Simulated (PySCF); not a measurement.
# C10H11N at 2 levels of theory: results, times and hardware

C10H11N (SMILES Cc1cccc(C(C)C#N)c1) has 22 atoms, and is taken here as neutral and with spin multiplicity 1. An NMR calculation at the PBE0/pcSseg-1 level (242 basis functions) finished in 31 s in PySCF, on 2 threads of an Intel Xeon 6975P-C (Granite Rapids).

Neighbour distances: C–N 1.16 Å, C–C 1.39 to 1.54 Å, C–H 1.09 to 1.10 Å. NMR calculations, computed with PySCF 2.14.0 (with in-house routines). Settings: density fitting. Each run used 2 threads of an Intel Xeon 6975P-C (Granite Rapids).

| Method | Basis | Mean C shielding (ppm) | Mean H shielding (ppm) | HOMO–LUMO gap (eV) | Wall time | Notes |
| --- | --- | --- | --- | --- | --- | --- |
| PBE0 | pcSseg-1 (242 functions) | 81.1 | 27.25 | 6.71 | 31 s | also field gradients and fields on a grid |
| mPW1PW91 | pcSseg-2 (550 functions) | 76.8 | 27.22 | 6.63 | 1.8 min |  |

No ratio is drawn from the two times, since the runs differ in settings.

Times are wall-clock times, each measured once on a shared host, where other jobs can slow it. Results belong to these settings; their convergence is not shown here.
